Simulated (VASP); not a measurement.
# What PBE and r²SCAN cost for MnAu2

The system is a crystal of composition MnAu2. A run at the r²SCAN level (6 atoms, 3×3×5 k mesh) needed 2.1 min in VASP, with 1 MPI rank on an Intel Xeon.

Cell: 6 atoms, space group P4_2/mnm, edges of 5.562, 5.562 and 3.778 Å, angles of 90°, 19.48 Å³ per atom. Single point with forces and stress, computed with VASP 6.6.1. Settings: plane waves to 550 eV with PAW (Au, Mn_pv); a 3×3×5 k mesh; no spin polarisation. r²SCAN took 2.1 min with 1 MPI rank on an Intel Xeon. Result: no gap, pressure 2.2 GPa, largest force 0.026 eV/Å.

The time of r²SCAN includes a first step with PBE, which took 33 s.

Another cell: 6 atoms, space group P4_2/mnm, edges of 5.369, 5.369 and 3.502 Å, angles of 90°, 16.82 Å³ per atom. Single point with forces and stress, run with VASP 6.6.1. Settings: plane waves to 500 eV with PAW (Au, Mn_pv); a 5×5×7 k mesh; no spin polarisation. PBE took 71 s with 1 MPI rank on an AMD EPYC (Zen 5). Result: no gap, pressure 32.2 GPa, largest force 0.897 eV/Å.

The forces show that the atoms are well away from equilibrium.

Each step of the r²SCAN run was launched with `mpirun -np 1 vasp_std > vasp.out`.

Times are wall-clock times, each measured once on a host shared with other jobs, which makes it rough. Results belong to these settings; their convergence is not shown here.
